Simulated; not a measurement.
# Ta23BO60 at 3 levels of theory: results, times and hardware

The system is a supercell of composition Ta23BO60 with a charge of −1 per cell. A run at the HSE06 level (84 atoms, 1×1×1 k mesh) took 70 s, on one NVIDIA H100 GPU and 4 threads of an AMD EPYC 7R13 (Zen 3), building on an earlier run. Every run below took under five minutes.

Cell: 84 atoms, edges of 13.272, 13.272 and 10.709 Å, angles of 90°, 90° and 50.9°, 17.42 Å³ per atom. Single points with forces, run with an electronic-structure code. Settings: a 1×1×1 k mesh; spin-polarised; total moment held. Each run used one NVIDIA H100 GPU and 4 threads of an AMD EPYC 7R13 (Zen 3).

| Method | Basis | Gap (eV) | Largest force (eV/Å) | Net moment (μB) | Wall time | Notes |
| --- | --- | --- | --- | --- | --- | --- |
| PBEsol | PAW (an earlier set), 420 eV | 0.73 | 0.036 | 1.00 | 4.8 s | started from an earlier run |
| r²SCAN | PAW (an earlier set), 500 eV | 1.60 | 0.619 | 1.00 | 8.8 s |  |
| HSE06 | PAW (an earlier set), 420 eV | 2.93 | 1.023 | 1.00 | 70 s | started from an earlier run; also populations, field gradients and analysis of states |

No ratio to PBEsol is drawn for r²SCAN or HSE06, since the runs differ in settings. The gap is 2.20 eV wider with HSE06 than with PBEsol.

Times are wall-clock times, each measured once on a host shared with other jobs, which makes it rough. Other jobs may have used the GPU too. The program was a development build of December 2026, and later builds may differ in speed. With spin, its times can include a search for a lower state. Gaps lie between the cell's highest filled and lowest empty level on the k mesh. Results belong to these settings; their convergence is not shown here.
